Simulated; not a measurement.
C2H11FSi3 at 3 levels of theory: results, times and hardware

C2H11FSi3 (SMILES F[SiH](C[SiH3])C[SiH3]) has 17 atoms, and is taken here as neutral and with spin multiplicity 1. A run at the CCSD(T)/def2-SVP level (151 basis functions) finished in 41 s, on 2 threads of an Intel Xeon at 2.7 GHz. Every run below took under a minute.

Neighbour distances: Si–F 1.65 Å, Si–C 1.88 to 1.90 Å, Si–H 1.50 to 1.51 Å, C–H 1.11 Å. Single points, computed with an electronic-structure code. Each run used 2 threads of an Intel Xeon at 2.7 GHz.

Method   Basis                       Energy (hartree)  Correlation energy (hartree)  Wall time  Notes
MP2      def2-TZVPP (373 functions)  −1049.55953       −0.98368                      21 s       18 frozen orbitals
CCSD(T)  def2-SVP (151 functions)    −1048.92963       −0.88206                      41 s       18 frozen orbitals

No ratio is drawn from the two times, since the runs differ in settings.

Another geometry was used too. Neighbour distances: Si–F 1.62 Å, Si–C 1.89 to 1.90 Å, Si–H 1.46 to 1.47 Å, C–H 1.09 Å. Single point, run with an electronic-structure code. Settings: def2-SVP (151 functions); no search from other starts. r²SCAN-D4 took 2.9 s on 2 threads of an Intel Xeon at 2.7 GHz. Result: energy −1050.64230 hartree, HOMO–LUMO gap 7.67 eV.

The CCSD(T)/def2-SVP run was launched with:
    dft run input.yaml --threads 2 --pin off --max-ram 5220MiB --events-out events.jsonl --progress --plain --runs-dir runs

Times are wall-clock times, each measured once on a shared host, where other jobs can slow it. The times of the program are those of a development build of December 2026. Unless noted, its times include a search for a lower state from other starts. The results hold for the settings shown, and need not be converged.
